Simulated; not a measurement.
# KMo2AlO8 at 6 levels of theory: results, times and hardware

The system is a crystal of composition KMo2AlO8. A run at the HSE06 level (12 atoms, 6×6×2 k mesh) took 5.9 min, on 4 threads of an Arm Neoverse N1.

Cell: 12 atoms, space group P-3m1, edges of 5.554, 5.554 and 7.018 Å, angles of 90°, 90° and 120°, 15.62 Å³ per atom. Single points with forces, stress and bands on a path, run with an electronic-structure code. Settings: no spin polarisation. Hardware for each run: 4 threads of an Arm Neoverse N1.

| Method | Basis | k mesh | Gap (eV) | Pressure (GPa) | Largest force (eV/Å) | Wall time | Notes |
| --- | --- | --- | --- | --- | --- | --- | --- |
| PBE | PAW, 420 eV | 6×6×4 | 3.99 | 3.7 | 0.488 | 17 s | also fields on a grid |
| r²SCAN | PAW, 500 eV | 6×6×4 | 4.36 | 0.0 | 0.003 | 20 s | also fields on a grid |
| HF | PAW, 420 eV | 6×6×2 | 13.75 | −7.1 | 2.906 | 7.2 min |  |
| HSE06 | PAW, 420 eV | 6×6×2 | 5.42 | −1.9 | 0.866 | 5.9 min | also fields on a grid |
| PBE0 | PAW, 420 eV | 6×6×2 | 6.20 | −1.9 | 0.871 | 5.9 min |  |

With matching settings and hardware, PBE0 took about 0.82 times as long as HF. A ratio under one can come from fewer iterations or a quieter host. No ratio to HF is drawn for HSE06, since the runs differ in settings.

Starting cell: 12 atoms, space group P-3m1, edges of 5.611, 5.611 and 7.352 Å, angles of 90°, 90° and 120°, 16.70 Å³ per atom. Relaxations of cell and atoms, computed with an electronic-structure code. Settings: a 6×6×4 k mesh; no spin polarisation. Hardware for each run: 4 threads of an Arm Neoverse N1.

| Method | Basis | Relaxed volume (Å³/atom) | Gap (eV) | Wall time | Notes |
| --- | --- | --- | --- | --- | --- |
| PBEsol | PAW, 420 eV | 15.75 | 3.96 | 76 s | also fields on a grid |
| r²SCAN | PAW, 500 eV | 15.62 | 4.36 | 1.7 min |  |

No ratio is drawn from the two times, since the runs differ in settings.

The HSE06 run was launched with `dft run input.yaml --threads 4 --pin off --max-ram 7372MiB --backend cpu --events-out ev --progress --plain --runs-dir out`.

Times are wall-clock times, each measured once on a shared host, where other jobs can slow it. The program was a development build of December 2026, and later builds may differ in speed. Gaps are read on the k mesh, which can miss the band edges. Results belong to these settings; their convergence is not shown here.
